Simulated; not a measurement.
# The cost of calculations on CoN3H6

CoN3H6 has 10 atoms, and is taken here with a charge of +1 and with spin multiplicity 4, which need not be its ground state. A run at the PBE0-D4/def2-TZVP level (174 basis functions) took 7.5 s, on 4 threads of an Intel Xeon 6975P-C (Granite Rapids).

Neighbour distances: Co–N 1.82 Å, N–H 1.02 Å. Single points, computed with an electronic-structure code. Settings: def2-TZVP (174 functions); unrestricted; no search from other starts. Each one ran with 4 threads of an Intel Xeon 6975P-C (Granite Rapids).
- PBE-D4 (started from an earlier run): 4.4 s; energy −1550.00825 hartree
- r²SCAN-D4 (started from an earlier run): 8.0 s; energy −1550.32447 hartree
- PBE0-D4: 7.5 s; energy −1549.98051 hartree

No ratio to PBE-D4 is drawn for r²SCAN-D4 or PBE0-D4, because of different settings or a start from an earlier run. ⟨S²⟩ of the unrestricted determinant reaches 4.52, against 3.75 for a pure spin state.

The PBE0-D4 run was launched with `dft run in.yaml --threads 4 --pin off --events-out ev --progress --plain --max-ram 4787MiB`.

Each time is the wall time of a single run on a host shared with other jobs, which makes it rough. The program was a development build of December 2026, and later builds may differ in speed. Results belong to these settings; their convergence is not shown here.
